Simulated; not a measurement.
# What PBE and CCSD(T) cost for ZnAlBH4

ZnAlBH4 has 7 atoms, and is taken here as neutral and with spin multiplicity 1. A run at the CCSD(T)/def2-TZVPP level (193 basis functions) finished in 61 s, on 2 threads of an Arm Neoverse V1. Every run below took under five minutes.

Neighbour distances include: Zn–B 2.07 Å, Al–B 1.96 Å, Zn–H 1.56 Å, Al–H 1.60 Å. Single points, run with an electronic-structure code. Settings: def2-TZVPP (193 functions). Hardware for each run: 2 threads of an Arm Neoverse V1.

| Method | Energy (hartree) | Correlation energy (hartree) | HOMO–LUMO gap (eV) | Wall time | Notes |
| --- | --- | --- | --- | --- | --- |
| PBE-D4 | −2048.58376 | – | – | 2.9 s |  |
| r²SCAN-D4 | −2048.96883 | – | – | 6.5 s |  |
| B3LYP-D4 | −2049.12007 | – | – | 4.2 s |  |
| PBE0-D4 | −2048.62844 | – | 4.24 | 4.0 s |  |
| ωB97M-V | −2048.88509 | – | – | 13 s |  |
| CCSD(T) | −2047.38905 | −0.73250 | – | 61 s | 15 frozen orbitals |

With matching settings and hardware, r²SCAN-D4 took about 2.3 times as long as PBE-D4, ωB97M-V about 4.5 times and CCSD(T) about 21 times.

The CCSD(T) run was launched with `dft run in.yaml --threads 2 --pin off --events-out ev --progress --plain --max-ram 4352MiB`.

Times are wall-clock times, each measured once on a host shared with other jobs, which makes it rough. The times of the program are those of a development build of December 2026. Unless noted, its times include a search for a lower state from other starts. Results belong to these settings; their convergence is not shown here.
